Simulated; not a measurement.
# CH6FGeN: results and run times by method

CH6FGeN (SMILES [CH3][Ge-]([NH3+])[F]) has 10 atoms, and is taken here as neutral and with spin multiplicity 1. A run at the CCSD(T)/def2-SVP level (104 basis functions) finished in 9.9 s, on 2 threads of an Arm Neoverse V2. Every run below took under a minute.

Neighbour distances include: Ge–F 1.81 Å, Ge–N 2.20 Å, Ge–C 2.01 Å, N–H 1.02 Å. Single points, computed with an electronic-structure code. Hardware for each run: 2 threads of an Arm Neoverse V2.
- PBE0 (def2-TZVPD, 222 functions; also forces): 6.9 s; energy −2272.97878 hartree, HOMO–LUMO gap 5.33 eV, dipole 4.67 D
- MP2 (def2-TZVPP, 225 functions; 12 frozen orbitals): 4.5 s; energy −2271.65287 hartree, correlation energy −0.90658 hartree
- CCSD(T) (def2-SVP, 104 functions; 12 frozen orbitals): 9.9 s; energy −2271.02790 hartree, correlation energy −0.78694 hartree

No ratio to PBE0/def2-TZVPD is drawn for MP2/def2-TZVPP or CCSD(T)/def2-SVP, since the runs differ in settings.

Another geometry was used too. Neighbour distances include: Ge–F 1.87 Å, Ge–N 2.35 Å, Ge–C 2.05 Å, N–H 1.01 Å. Single point, computed with an electronic-structure code. Settings: def2-SVP (104 functions); no search from other starts. r²SCAN-D4 took 1.7 s on 2 threads of an Arm Neoverse V2. Result: energy −2272.83902 hartree.

The CCSD(T)/def2-SVP run was launched with `dft run input.yaml --threads 2 --pin off --max-ram 4350MiB --events-out events.jsonl --progress --plain --runs-dir runs`.

Each time is the wall time of a single run on a host shared with other jobs, which makes it rough. The program was a development build of December 2026, and later builds may differ in speed. Unless noted, its times include a search for a lower state from other starts. Results belong to these settings; their convergence is not shown here.
